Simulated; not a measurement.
# How long does r²SCAN take for Pd3Cd?

The system is a crystal of composition Pd3Cd. A run at the r²SCAN level (8 atoms, 9×9×8 k mesh) needed 53 s, on 2 threads of an Arm Neoverse V2. Every run below took under a minute.

Cell: 8 atoms, space group P6_3/mmc, edges of 5.661, 5.661 and 4.620 Å, angles of 90°, 90° and 120°, 16.03 Å³ per atom. Single points with forces and stress, run with an electronic-structure code. Settings: no spin polarisation.

| Method | Basis | k mesh | Gap (eV) | Pressure (GPa) | Largest force (eV/Å) | Wall time | Hardware | Notes |
| --- | --- | --- | --- | --- | --- | --- | --- | --- |
| PBE | PAW, 420 eV | 6×6×4 | none | 3.2 | 0.014 | 14 s | 1 thread, Arm Neoverse V1 |  |
| PBEsol | PAW, 420 eV | 9×9×8 | none | −5.1 | 0.008 | 30 s | 2 threads, Arm Neoverse V2 | also Bader charges and fields on a grid |
| r²SCAN | PAW, 500 eV | 9×9×8 | none | −1.1 | 0.057 | 53 s | 2 threads, Arm Neoverse V2 | also Bader charges and fields on a grid |

No ratio to PBE is drawn for r²SCAN, since the runs differ in hardware and settings.

The r²SCAN run was launched with `dft run input.yaml --threads 2 --pin off --max-ram 4096MiB --backend cpu --events-out ev --progress --plain --runs-dir out`.

Times are wall-clock times, each measured once on a shared host, where other jobs can slow it. The program was a development build of December 2026, and later builds may differ in speed. The results hold for the settings shown, and need not be converged.
